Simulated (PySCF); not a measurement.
# C5H7NOS at 2 levels of theory: results, times and hardware

C5H7NOS (SMILES CCOc1cncs1) has 15 atoms, and is taken here as neutral and with spin multiplicity 1. An NMR calculation at the PBE0/pcSseg-1 level (178 basis functions) took 23 s in PySCF, on 1 thread of an Arm Neoverse V1.

Neighbour distances include: C–S 1.74 to 1.75 Å, C–O 1.34 to 1.42 Å, C–N 1.28 to 1.35 Å, C–C 1.37 to 1.52 Å. NMR calculations with field gradients, run with PySCF 2.14.0 (with in-house routines). Settings: density fitting. Each run used 1 thread of an Arm Neoverse V1.

| Method | Basis | Mean C shielding (ppm) | Mean H shielding (ppm) | HOMO–LUMO gap (eV) | Wall time |
| --- | --- | --- | --- | --- | --- |
| BHandHLYP | cc-pVDZ (151 functions) | 97.7 | 28.04 | 7.99 | 19 s |
| PBE0 | pcSseg-1 (178 functions) | 82.3 | 27.73 | 5.97 | 23 s |

No cost ratio is given, since the runs differ in settings.

Times are wall-clock times, each measured once on a host shared with other jobs, which makes it rough. The results hold for the settings shown, and need not be converged.
